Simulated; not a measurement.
CuAl47N48 at 3 levels of theory: results, times and hardware

The system is a supercell of composition CuAl47N48. A run at the HSE06 level (96 atoms, 1×1×1 shifted k mesh) needed 1.7 min, on one NVIDIA H100 GPU and 5 threads of an AMD EPYC 7R13 (Zen 3), building on an earlier run. Every run below took under five minutes.

Cell: 96 atoms, edges of 10.842, 10.842 and 10.035 Å, angles of 90°, 90° and 120°, 10.64 Å³ per atom. Single points with forces, computed with an electronic-structure code. Settings: a 1×1×1 shifted k mesh; spin-polarised; total moment held. Hardware for each run: one NVIDIA H100 GPU and 5 threads of an AMD EPYC 7R13 (Zen 3).

Method  Basis                         Gap (eV)  Largest force (eV/Å)  Net moment (μB)  Wall time  Notes
PBE     PAW (an earlier set), 420 eV  0.22      0.021                 2.00             16 s       started from an earlier run
r²SCAN  PAW (an earlier set), 500 eV  0.54      0.136                 2.00             27 s
HSE06   PAW (an earlier set), 420 eV  1.69      0.259                 2.00             1.7 min    started from an earlier run; also populations, field gradients and analysis of states

No ratio to PBE is drawn for r²SCAN or HSE06, since the runs differ in settings. From PBE to HSE06 the gap goes from 0.22 to 1.69 eV.

Times are wall-clock times, each measured once on a shared host, where other jobs can slow it. Other jobs may have used the GPU too. The program was a development build of December 2026, and later builds may differ in speed. With spin, its times can include a search for a lower state. Gaps lie between the cell's highest filled and lowest empty level on the k mesh. The results hold for the settings shown, and need not be converged.
